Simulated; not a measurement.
# Timings for Si4S8: PBE, PBE0 and more

Si4S8 has 12 atoms, and is taken here as neutral and with spin multiplicity 1. A run at the PBE0-D4/def2-TZVP level (444 basis functions) needed 38 s, on 4 threads of an Arm Neoverse V1. Every run below took under a minute.

Neighbour distances: Si–S 1.94 to 2.44 Å. Single points, run with an electronic-structure code. Settings: def2-TZVP (444 functions); no search from other starts. Each run used 4 threads of an Arm Neoverse V1.

| Method | Energy (hartree) | HOMO–LUMO gap (eV) | Wall time | Notes |
| --- | --- | --- | --- | --- |
| PBE-D4 | −4342.16093 | 1.54 | 16 s | started from an earlier run |
| BHLYP-D4 | −4344.05113 | 4.95 | 43 s | started from an earlier run |
| PBE0-D4 | −4342.49376 | 3.20 | 38 s |  |

No ratio to PBE-D4 is drawn for BHLYP-D4 or PBE0-D4, because of different settings or a start from an earlier run.

The PBE0-D4 run was launched with `dft run in.yaml --threads 4 --pin off --events-out ev --progress --plain --max-ram 6963MiB`.

Times are wall-clock times, each measured once on a shared host, where other jobs can slow it. The program was a development build of December 2026, and later builds may differ in speed. Results belong to these settings; their convergence is not shown here.
